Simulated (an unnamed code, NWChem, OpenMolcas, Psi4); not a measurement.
# The cost of calculations on BH2SF

BH2SF (SMILES FBS) has 5 atoms, and is taken here as neutral and with spin multiplicity 1. A run at the CCSD(T)/def2-SVPD level (86 basis functions) finished in 13 s in the unnamed code, on 1 thread of an Arm Neoverse V1.

Neighbour distances: B–S 1.79 Å, B–F 1.32 Å, S–H 1.34 Å, B–H 1.19 Å. Single points, computed with the unnamed code. Each one ran with 1 thread of an Arm Neoverse V1.

| Method | Basis | Energy (hartree) | Correlation energy (hartree) | HOMO–LUMO gap (eV) | Wall time | Notes |
| --- | --- | --- | --- | --- | --- | --- |
| BLYP | STO-3G (21 functions) | −517.90489 | – | – | 1.2 s |  |
| PBE | STO-3G (21 functions) | −517.67069 | – | – | 1.1 s |  |
| r²SCAN | STO-3G (21 functions) | −517.93984 | – | – | 2.7 s |  |
| HF | STO-3G (21 functions) | −516.82379 | – | 15.89 | 0.12 s |  |
| HSE06 | STO-3G (21 functions) | −517.73854 | – | – | 1.4 s |  |
| PBE0 | STO-3G (21 functions) | −517.75093 | – | – | 1.1 s |  |
| ωB97M-V | STO-3G (21 functions) | −518.02953 | – | – | 20 s |  |
| B2PLYP | STO-3G (21 functions) | −517.67353 | – | – | 1.5 s | 7 frozen orbitals |
| MP2 | STO-3G (21 functions) | −516.91127 | −0.08748 | – | 0.14 s | 7 frozen orbitals |
| RPA@PBE | STO-3G (21 functions) | −517.00088 | −0.20273 | – | 1.7 s | 7 frozen orbitals |
| CCSD(T) | STO-3G (21 functions) | −516.93874 | −0.11495 | – | 0.18 s | 7 frozen orbitals |
| CCSD(T) | def2-SVPD (86 functions) | −523.14767 | −0.46122 | – | 13 s | 7 frozen orbitals |
| CCSDT | STO-3G (21 functions) | −516.93940 | −0.11561 | – | 0.40 s | 7 frozen orbitals |
| CCSDT(Q) | STO-3G (21 functions) | −516.93943 | −0.11563 | – | 0.48 s | 7 frozen orbitals |
| CCSDTQ | STO-3G (21 functions) | −516.93935 | −0.11555 | – | 9.6 s | 7 frozen orbitals |
| full CI | STO-3G (21 functions) | −516.93930 | – | – | 20 s | 7 frozen orbitals |

On like hardware and at like settings, B2PLYP/STO-3G took about 1.3 times as long as PBE/STO-3G, RPA@PBE/STO-3G about 1.5 times and full CI/STO-3G about 17 times. No ratio to PBE/STO-3G is drawn for some of the others, because of different settings or a very short run. CCSDTQ/STO-3G lies 0.61 millihartree below CCSD(T)/STO-3G.

The geometry is the same as above. Single points, run with NWChem 7.3.0.

| Method | Basis | Energy (hartree) | Correlation energy (hartree) | HOMO–LUMO gap (eV) | Dipole (D) | Hardware | Notes |
| --- | --- | --- | --- | --- | --- | --- | --- |
| RPBE | 6-311++G(3df,3pd) (161 functions) | −524.17975 | – | 5.49 | 1.41 | 1 thread, Intel Xeon 6975P-C (Granite Rapids) | density fitting with ahlrichs coulomb fitting; also forces |
| TPSS-D3(0) | 6-31+G* | −524.18381 | – | – | – | 1 thread, Intel Xeon Platinum 8488C (Sapphire Rapids) |  |
| B3LYP | def2-SVP (56 functions) | −523.96476 | – | – | – | 1 thread, AMD EPYC 9R45 (Zen 5) |  |
| MP2 | def2-SVP (56 functions) | −523.07700 | −0.40088 | – | – | 1 thread, Intel Xeon Platinum 8259CL (Cascade Lake) | 7 frozen orbitals |
| MP3 | 6-31G** (56 functions) | −523.28571 | −0.40704 | – | – | 1 thread, Intel Xeon Platinum 8581C (Emerald Rapids) |  |

No ratio to RPBE/6-311++G(3df,3pd) is drawn for the higher levels, since the runs differ in hardware and settings.

The geometry is the same as above. Single points, computed with OpenMolcas 26.06. Settings: def2-SVP (56 functions). Each run used 1 thread of an Intel Xeon Platinum 8223CL (Skylake/Cascade Lake).

| Method | Energy (hartree) | Correlation energy (hartree) | HOMO–LUMO gap (eV) | Dipole (D) | Notes |
| --- | --- | --- | --- | --- | --- |
| PBE | −523.63043 | – | 5.58 | 1.49 | also forces |
| HF | −522.67613 | – | 14.28 | 1.89 | also forces |
| PBE0 | −523.67167 | – | 7.80 | 1.65 | also forces |
| CCSD(T) | −523.11495 | −0.43882 | – | – | 7 frozen orbitals |

On like hardware and at like settings, PBE0 took about as long as PBE. No ratio to PBE is drawn for CCSD(T), since the runs differ in settings.

The geometry is the same as above. Single points, run with Psi4 1.11.

| Method | Basis | Energy (hartree) | Correlation energy (hartree) | HOMO–LUMO gap (eV) | Dipole (D) | Hardware | Notes |
| --- | --- | --- | --- | --- | --- | --- | --- |
| PBE | def2-SVP (56 functions) | −523.63043 | – | 5.58 | 1.49 | 1 thread, Intel Xeon 6975P-C (Granite Rapids) | also forces |
| M06-2X | pcseg-1 (56 functions) | −524.06005 | – | 9.81 | 1.82 | 1 thread, Intel Xeon 6975P-C (Granite Rapids) | also forces |
| DSD-PBEP86 | def2-SVPD (86 functions) | −523.41276 | – | – | – | 1 thread, Intel Xeon Platinum 8259CL (Cascade Lake) | 7 frozen orbitals; density fitting for correlation |
| MP3 | def2-SVPD (86 functions) | −523.12871 | −0.44226 | – | – | 1 thread, Intel Xeon Platinum 8259CL (Cascade Lake) | 7 frozen orbitals |
| CCSD(T) | def2-SVP (56 functions) | −523.11495 | −0.43882 | – | – | 1 thread, Intel Xeon 6975P-C (Granite Rapids) | 7 frozen orbitals |

No ratio to PBE/def2-SVP is drawn for the higher levels, since the runs differ in hardware or settings.

The CCSD(T)/def2-SVPD run was launched with `dft run run.yaml --threads 1 --pin off --max-ram 2610MiB --events-out events.jsonl --progress --plain --runs-dir runs`.

Each time is the wall time of a single run on a shared host, where other jobs can slow it. The times of the unnamed code are those of a development build of December 2026. Unless noted, its times include a search for a lower state from other starts. Results belong to these settings; their convergence is not shown here.
